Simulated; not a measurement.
# How long does HSE06 take for Cs8Ca8NF24?

The system is a supercell of composition Cs8Ca8NF24 with a charge of +1 per cell. A run at the HSE06 level (41 atoms, 1×1×1 shifted k mesh) needed 15 s, on one NVIDIA GB200 GPU and 8 threads of an Arm Neoverse V2. Every run below took under a minute.

Cell: 41 atoms, edges of 8.989 Å, angles of 90°, 17.71 Å³ per atom. Single point with forces, populations and analysis of states, computed with an electronic-structure code. Settings: plane waves to 420 eV with PAW; a 1×1×1 shifted k mesh; spin-polarised; symmetry off. HSE06 took 15 s on one NVIDIA GB200 GPU and 8 threads of an Arm Neoverse V2. Result: gap 4.19 eV, largest force 0.953 eV/Å, net moment 2.00 μB.

The forces show that the atoms are well away from equilibrium.

Starting cell: 41 atoms, edges of 8.989 Å, angles of 90°, 17.71 Å³ per atom. Its atoms' positions may differ from those above. Relaxation of the atoms, run with an electronic-structure code. Further output: populations. Settings: plane waves to 420 eV with PAW; a 1×1×1 shifted k mesh; no spin polarisation; symmetry off. PBEsol took 30 s on 8 threads of an AMD EPYC 9R45 (Zen 5). Result: no gap.

The HSE06 run was launched with `dft run in.yaml --threads 8 --pin off --max-ram 118750MiB --runs-dir r --events-out ev --progress --plain --backend cuda --devices 0, --max-vram 170GiB`.

Times are wall-clock times, each measured once on a host shared with other jobs, which makes it rough. Other jobs may have used the GPU too. The times of the program are those of a development build of December 2026. With spin, its times can include a search for a lower state. Gaps lie between the cell's highest filled and lowest empty level on the k mesh. The 1×1×1 mesh is coarse, and a denser one would cost more. Results belong to these settings; their convergence is not shown here.
